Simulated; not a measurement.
# Timings for AuSi7: PBE, PBE0 and more

AuSi7 has 8 atoms, and is taken here as neutral and with spin multiplicity 2. A run at the PBE0-D4/def2-TZVP level (299 basis functions) finished in 35 s, on 6 threads of an Intel Xeon at 2.7 GHz, building on an earlier run. Every run below took under a minute.

Neighbour distances: Au–Si 2.43 Å, Si–Si 2.38 to 2.73 Å. Single points, run with an electronic-structure code. Settings: def2-TZVP (299 functions); unrestricted; no search from other starts; core potential; started from an earlier run. Hardware for each run: 6 threads of an Intel Xeon at 2.7 GHz.
- PBE-D4 (also forces): 12 s; energy −2161.34676 hartree, dipole 0.98 D
- r²SCAN-D4: 22 s; energy −2162.15426 hartree
- PBE0-D4: 35 s; energy −2161.44526 hartree

No ratio to PBE-D4 is drawn for r²SCAN-D4 or PBE0-D4, since the runs differ in settings.

The PBE0-D4 run was launched with `dft run in.yaml --threads 6 --pin off --events-out ev --progress --plain --max-ram 7833MiB`.

Times are wall-clock times, each measured once on a host shared with other jobs, which makes it rough. The times of the program are those of a development build of December 2026. Results belong to these settings; their convergence is not shown here.
